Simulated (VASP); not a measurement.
# AlRu (Pm-3m) in VASP: settings compared, part 2 of 2

VASP 6.6.1. The steps go on from the part before.

## (4) Vibrations by perturbation theory, PBEsol

The input, INCAR:

```
  ALGO = Fast
  EDIFF = 1E-8
  ENCUT = 520
  GGA = PS
  IBRION = 8
  ISIF = 2
  ISMEAR = -1
  LASPH = T
  LCHARG = F
  LREAL = F
  LWAVE = F
  NBANDS = 16
  NELM = 100
  NSW = 1
  PREC = Accurate
  SIGMA = 0.05
```

The input, KPOINTS:

```
k-points
0
Gamma
  8 8 8
```

The input, POSCAR:

```
AlRu
1.0
    2.9916000000      0.0000000000      0.0000000000
    0.0000000000      2.9916000000      0.0000000000
    0.0000000000      0.0000000000      2.9916000000
Ru Al
1 1
Direct
    0.5000000000      0.5000000000      0.5000000000
    0.0000000000      0.0000000000      0.0000000000
```

Potentials or basis: VASP PAW PBE potentials, release 64 (Ru_pv, Al).

The run is started by

```sh
$ cat potpaw_PBE.64/Ru_pv/POTCAR potpaw_PBE.64/Al/POTCAR > POTCAR
$ mpirun -np 1 vasp_std > vasp.out
```

OUTCAR:

```text
EDIFF = 1E-8
   ENCUT = 520
   GGA = PS
   IBRION = 8
   ISIF = 2
   ISMEAR = -1
   LASPH = T
   LREAL = F
   NELM = 100
   NSW = 1
   PREC = Accurate

 ion  position               nearest neighbor table
   1  0.500  0.500  0.500-   2 2.59   2 2.59   2 2.59   2 2.59   2 2.59   2 2.59   2 2.59   2 2.59

   2  0.000  0.000  0.000-   1 2.59   1 2.59   1 2.59   1 2.59   1 2.59   1 2.59   1 2.59   1 2.59

  LATTYP: Found a simple cubic cell.
 ALAT       =     2.9916000000

  Lattice vectors:

 A1 = (   2.9916000000,   0.0000000000,   0.0000000000)
 A2 = (   0.0000000000,   2.9916000000,   0.0000000000)
 A3 = (   0.0000000000,   0.0000000000,   2.9916000000)

Analysis of symmetry for initial positions (statically):
=====================================================================
 Subroutine PRICEL returns:
 Original cell was already a primitive cell.

 Routine SETGRP: Setting up the symmetry group for a
 simple cubic supercell.

 Subroutine GETGRP returns: Found 48 space group operations
 (whereof 48 operations were pure point group operations)
 out of a pool of 48 trial point group operations.

The static configuration has the point symmetry O_h .

Analysis of symmetry for dynamics (positions and initial velocities):
=====================================================================
 Subroutine PRICEL returns:
 Original cell was already a primitive cell.

 Routine SETGRP: Setting up the symmetry group for a
 simple cubic supercell.

 Subroutine GETGRP returns: Found 48 space group operations
 (whereof 48 operations were pure point group operations)
 out of a pool of 48 trial point group operations.

The dynamic configuration has the point symmetry O_h .

 Subroutine INISYM returns: Found 48 space group operations
 (whereof 48 operations are pure point group operations),
 and found     1 'primitive' translations

----------------------------------------------------------------------------------------

                                     Primitive cell

  volume of cell :      26.7738

  direct lattice vectors                    reciprocal lattice vectors
     2.991600000  0.000000000  0.000000000     0.334269287  0.000000000  0.000000000
     0.000000000  2.991600000  0.000000000     0.000000000  0.334269287  0.000000000
     0.000000000  0.000000000  2.991600000     0.000000000  0.000000000  0.334269287

  length of vectors
     2.991600000  2.991600000  2.991600000     0.334269287  0.334269287  0.334269287

  position of ions in fractional coordinates (direct lattice)
     0.500000000  0.500000000  0.500000000
     0.000000000  0.000000000  0.000000000

  ion indices of the primitive-cell ions
   primitive index   ion index
                 1           1
                 2           2

----------------------------------------------------------------------------------------
[... 122 lines left out ...]

 val. band max:       10.6280118017   @ k =   0.2500   0.1250   0.0000
 cond. band min:      10.6888062476   @ k =   0.5000   0.3750   0.2500
 fundamental gap:      0.0607944459
 Fermi energy:        10.6571289494

 k-point     1 :       0.0000    0.0000    0.0000
  band No.  band energies     occupation
      1     -31.0885      2.00000
      2     -31.0885      2.00000
      3     -31.0885      2.00000
      4       0.9123      2.00000
      5       7.0148      2.00000
      6       7.0148      2.00000
[... 433 lines left out ...]
      3     -31.0842      2.00000
      4       4.8115      2.00000
      5       7.1626      2.00000
      6       7.9443      2.00000
[... 8 lines left out ...]
     15      23.5698      0.00000
     16      23.8967      0.00000

 [... further k-points ...]
[... 5 lines left out ...]
  --------------------------------------------------------------------------------------
  -------------------------------------------------------------------------------------
  Total       -0.4768330     -0.4768330     -0.4768330      0.0000000      0.0000000     -0.0000000
  in kB      -28.5342393    -28.5342393    -28.5342393      0.0000000      0.0000000     -0.0000000
  external PRESSURE =     -28.5342393 kB  Pullay stress =       0.0000000 kB

 VOLUME and BASIS-vectors are now :
 -----------------------------------------------------------------------------
  energy-cutoff  :      520.00
  volume of cell :       26.77
      direct lattice vectors                 reciprocal lattice vectors
     2.991600000  0.000000000  0.000000000     0.334269287  0.000000000  0.000000000
     0.000000000  2.991600000  0.000000000     0.000000000  0.334269287  0.000000000
     0.000000000  0.000000000  2.991600000     0.000000000  0.000000000  0.334269287

 POSITION                                       TOTAL-FORCE (eV/Angst)
 -----------------------------------------------------------------------------------
      1.49580      1.49580      1.49580         0.000000      0.000000      0.000000
      0.00000      0.00000      0.00000         0.000000      0.000000      0.000000
 -----------------------------------------------------------------------------------
    total drift:                                0.000000     -0.000000     -0.000000

  FREE ENERGIE OF THE ION-ELECTRON SYSTEM (eV)
  ---------------------------------------------------
  free  energy   TOTEN  =       -15.4857146092 eV

  energy  without entropy=      -15.4659753271  energy(sigma->0) =      -15.47584497

[... ionic steps 2 to 3 ...]

--------------------------------------- Ionic step        4  -------------------------------------------

------------------------ aborting loop because EDIFF is reached ----------------------------------------

[... ionic steps 5 to 6 ...]

--------------------------------------- Ionic step        7  -------------------------------------------

 Free energy of the ion-electron system (eV)
  ---------------------------------------------------
  ---------------------------------------------------
  free energy    TOTEN  =        -0.00611961 eV

  energy without entropy =       -0.00611961

------------------------ aborting loop because EDIFF is reached ----------------------------------------

 INTERNAL STRAIN TENSOR  FOR ION    2  DIRECTION 1   (eV/Angst):
 -----------------------------------------------------------------------------
    -0.02263  0.00000 -0.00000
    -0.00000  0.00964  0.00000
    -0.00000  0.00000  0.00964

 INTERNAL STRAIN TENSOR FOR ION    2 for displacements in x,y,z  (eV/Angst):
          X           Y           Z          XY          YZ          ZX
  --------------------------------------------------------------------------------
  x     0.00000     0.00000     0.00000     0.00000     0.00000     0.00000
  y     0.00000     0.00000     0.00000     0.00000     0.00000     0.00000
  z     0.00000     0.00000     0.00000     0.00000     0.00000     0.00000

 SECOND DERIVATIVES (NOT SYMMETRIZED)
 ------------------------------------
               1X          1Y          1Z          2X          2Y          2Z
  1X    -7.616150    0.000000    0.000000    7.616150    0.000000    0.000000
  1Y     0.000000   -7.616150    0.000000    0.000000    7.616150    0.000000
  1Z     0.000000    0.000000   -7.616150    0.000000    0.000000    7.616150
  2X     7.620804   -0.000000    0.000000   -7.620804    0.000000   -0.000000
  2Y    -0.000000    7.620804    0.000000    0.000000   -7.620804   -0.000000
  2Z    -0.000000   -0.000000    7.620804    0.000000    0.000000   -7.620804

 Eigenvectors and eigenvalues of the dynamical matrix
 ----------------------------------------------------

   1 f  =    9.351354 THz    58.756291 2PiTHz  311.927601 cm-1    38.674076 meV
             X         Y         Z           dx          dy          dz
      1.495800  1.495800  1.495800     0.458916   -0.000000    0.000000
      0.000000  0.000000  0.000000    -0.888480    0.000000    0.000000
[... 21 lines left out ...]
   6 f/i=    0.001165 THz     0.007318 2PiTHz    0.038848 cm-1     0.004816 meV
             X         Y         Z           dx          dy          dz
      1.495800  1.495800  1.495800    -0.888480    0.000000   -0.000000
      0.000000  0.000000  0.000000    -0.458916   -0.000000    0.000000

--------------------------------------------------------------------------------------------------------

 ELASTIC MODULI CONTR FROM IONIC RELAXATION (kBar)
 Direction    XX          YY          ZZ          XY          YZ          ZX
 --------------------------------------------------------------------------------
 XX           0.0000      0.0000      0.0000      0.0000      0.0000      0.0000
 YY           0.0000      0.0000      0.0000      0.0000      0.0000      0.0000
 ZZ           0.0000      0.0000      0.0000      0.0000      0.0000      0.0000
 XY           0.0000      0.0000      0.0000      0.0000      0.0000      0.0000
 YZ           0.0000      0.0000      0.0000      0.0000      0.0000      0.0000
 ZX           0.0000      0.0000      0.0000      0.0000      0.0000      0.0000
 --------------------------------------------------------------------------------
```

It took 2.4 min on 1 thread of Intel Xeon 8259CL, shared host; peak memory 0.21 GiB.

Results:

| Item | Value |
| --- | --- |
| Highest phonon frequency at Γ | 312 cm⁻¹ |

Phonon frequencies in cm⁻¹ (negative: imaginary):
```tsv
q point	frequencies
(0.000, 0.000, 0.000)	0 0 0 312 312 312
```

Caveat: the cell stands under pressure or tension, which shifts response properties; the PAW data sets were made with another functional, which shifts forces and pressure a little.

## (5) Elastic constants, PBEsol

The input, INCAR:

```
PREC = Accurate
ENCUT = 600
EDIFF = 1E-8
ISMEAR = -1
SIGMA = 0.05
LREAL = False
LASPH = True
NELM = 100
ALGO = Normal
ISIF = 3
LWAVE = False
LCHARG = False
GGA = PS
NBANDS = 16
IBRION = 6
NFREE = 2
POTIM = 0.015
NSW = 1
```

The input, KPOINTS:

```
Automatic mesh
0
Gamma
  8 8 8
```

POSCAR is that of step 4.

Potentials or basis: VASP PAW PBE potentials, release 64 (Ru_pv, Al).

The run is started by

```sh
$ cat potpaw_PBE.64/Ru_pv/POTCAR potpaw_PBE.64/Al/POTCAR > POTCAR
$ mpirun -np 1 vasp_std > vasp.out
```

OUTCAR:

```text
PREC = Accurate
   ENCUT = 600
   EDIFF = 1E-8
   ISMEAR = -1
   LREAL = False
   LASPH = True
   NELM = 100
   ISIF = 3
   GGA = PS
   IBRION = 6
   NFREE = 2
   POTIM = 0.015
   NSW = 1

 ion  position               nearest neighbor table
   1  0.500  0.500  0.500-   2 2.59   2 2.59   2 2.59   2 2.59   2 2.59   2 2.59   2 2.59   2 2.59

   2  0.000  0.000  0.000-   1 2.59   1 2.59   1 2.59   1 2.59   1 2.59   1 2.59   1 2.59   1 2.59

  LATTYP: Found a simple cubic cell.
 ALAT       =     2.9916000000

  Lattice vectors:

 A1 = (   2.9916000000,   0.0000000000,   0.0000000000)
 A2 = (   0.0000000000,   2.9916000000,   0.0000000000)
 A3 = (   0.0000000000,   0.0000000000,   2.9916000000)

Analysis of symmetry for initial positions (statically):
[... 879 lines left out ...]
  x     0.00000     0.00000     0.00000     0.00000     0.00000     0.00000
  y     0.00000     0.00000     0.00000     0.00000     0.00000     0.00000
  z     0.00000     0.00000     0.00000     0.00000     0.00000     0.00000

 INTERNAL STRAIN TENSOR FOR ION    2 for displacements in x,y,z  (eV/Angst):
          X           Y           Z          XY          YZ          ZX
  --------------------------------------------------------------------------------
  x     0.00000     0.00000     0.00000     0.00000     0.00000     0.00000
  y     0.00000     0.00000     0.00000     0.00000     0.00000     0.00000
  z     0.00000     0.00000     0.00000     0.00000     0.00000     0.00000

 Eigenvectors and eigenvalues of the dynamical matrix
 ----------------------------------------------------

   1 f  =    9.346004 THz    58.722678 2PiTHz  311.749153 cm-1    38.651951 meV
             X         Y         Z           dx          dy          dz
      1.495800  1.495800  1.495800    -0.000000    0.459009   -0.000000
      0.000000  0.000000  0.000000    -0.000000   -0.888432    0.000000
[... 21 lines left out ...]
   6 f/i=    0.000183 THz     0.001152 2PiTHz    0.006115 cm-1     0.000758 meV
             X         Y         Z           dx          dy          dz
      1.495800  1.495800  1.495800    -0.763821    0.453749    0.000000
      0.000000  0.000000  0.000000    -0.394629    0.234430    0.000000

--------------------------------------------------------------------------------------------------------

 ELASTIC MODULI CONTR FROM IONIC RELAXATION (kBar)
 Direction    XX          YY          ZZ          XY          YZ          ZX
 --------------------------------------------------------------------------------
 XX           0.0000      0.0000      0.0000      0.0000      0.0000      0.0000
 YY           0.0000      0.0000      0.0000      0.0000      0.0000      0.0000
 ZZ           0.0000      0.0000      0.0000      0.0000      0.0000      0.0000
 XY           0.0000      0.0000      0.0000      0.0000      0.0000      0.0000
 YZ           0.0000      0.0000      0.0000      0.0000      0.0000      0.0000
 ZX           0.0000      0.0000      0.0000      0.0000      0.0000      0.0000
 --------------------------------------------------------------------------------

 TOTAL ELASTIC MODULI (kBar)
 Direction    XX          YY          ZZ          XY          YZ          ZX
 --------------------------------------------------------------------------------
 XX        3017.3390   1632.8425   1632.8425     -0.0000     -0.0000     -0.0000
 YY        1632.8425   3017.3390   1632.8425     -0.0000      0.0000      0.0000
 ZZ        1632.8425   1632.8425   3017.3390      0.0000      0.0000      0.0000
 XY          -0.0000     -0.0000      0.0000   1279.2795      0.0000      0.0000
 YZ          -0.0000      0.0000      0.0000      0.0000   1279.2795      0.0000
 ZX          -0.0000      0.0000      0.0000      0.0000      0.0000   1279.2795
 --------------------------------------------------------------------------------
```

Run time: 8.7 min. Hardware: 1 thread of Intel Xeon 8259CL, shared host; peak memory 0.27 GiB.

What came out:

```yaml
Elastic_constants_C11_C12_C44: 299, 160, 128 GPa
Voigt_bulk_modulus: 207 GPa
Highest_phonon_frequency_at_Γ: 312 cm⁻¹
```

Phonon frequencies in cm⁻¹ (negative: imaginary):
```tsv
q point	frequencies
(0.000, 0.000, 0.000)	0 0 0 312 312 312
```

Elastic tensor in Voigt notation (GPa, in the Cartesian axes of the cell as first typed):
```
299 160 160   0   0   0
160 299 160   0   0   0
160 160 299   0   0   0
  0   0   0 128   0   0
  0   0   0   0 128   0
  0   0   0   0   0 128
```

Clamped-ion elastic tensor (GPa):
```
299 160 160   0   0   0
160 299 160   0   0   0
160 160 299   0   0   0
  0   0   0 128   0   0
  0   0   0   0 128   0
  0   0   0   0   0 128
```

Note on the elastic constants: the cell is under a tension of 2.9 GPa (a pressure of −2.9 GPa), the mean of the first three numbers on the first "in kB" line of OUTCAR. That line isn't among those quoted here. VASP's IBRION = 6 tables leave the pressure out of the nine constants of the upper-left block (C11, C12, …, C33). This is a convention, and it matters only for a stressed cell: the moduli and the test of stability need the slopes of stress against strain, which include it. So 2.9 GPa was taken from those nine, and the others, such as C44, are unchanged. That makes C11 299 GPa in place of 302, and the Voigt bulk modulus 207 GPa in place of 209. The table in the OUTCAR excerpt is as VASP printed it.

Caveat: the cell is under stress, which shifts elastic constants; the PAW data sets were made with another functional, which shifts forces and pressure a little.

## (6) Summary

```csv
task,level,k mesh,cutoff (eV),smearing,tolerance level,purpose,dipole correction,ions in elastic constants,V0 of scaled cells (Å³/atom),B0 (GPa)
equation of state,r2SCAN,12 × 12 × 12,310,gaussian 0.07 eV,screening,equation of state,-,-,13.28,223
equation of state,r2SCAN,17 × 17 × 17,620,gaussian 0.04 eV,screening,equation of state,-,-,13.27,222
vibrations by perturbation theory,PBEsol,8 × 8 × 8,520,fermi-dirac 0.05 eV,-,-,no,-,-,-
elastic constants,PBEsol,8 × 8 × 8,600,fermi-dirac 0.05 eV,-,-,no,relaxed,-,-
```

Alike in all rows: potentials or basis VASP PAW PBE potentials, release 64 (Ru_pv, Al); no spin polarisation; cell as given.

Caveats: the PAW data sets were made with another functional, which shifts forces and pressure a little; the cell stands under pressure or tension, which shifts response properties (at least some runs); the cell is under stress, which shifts elastic constants (at least some runs).

Absolute energies hang on the potentials; compare differences alone.
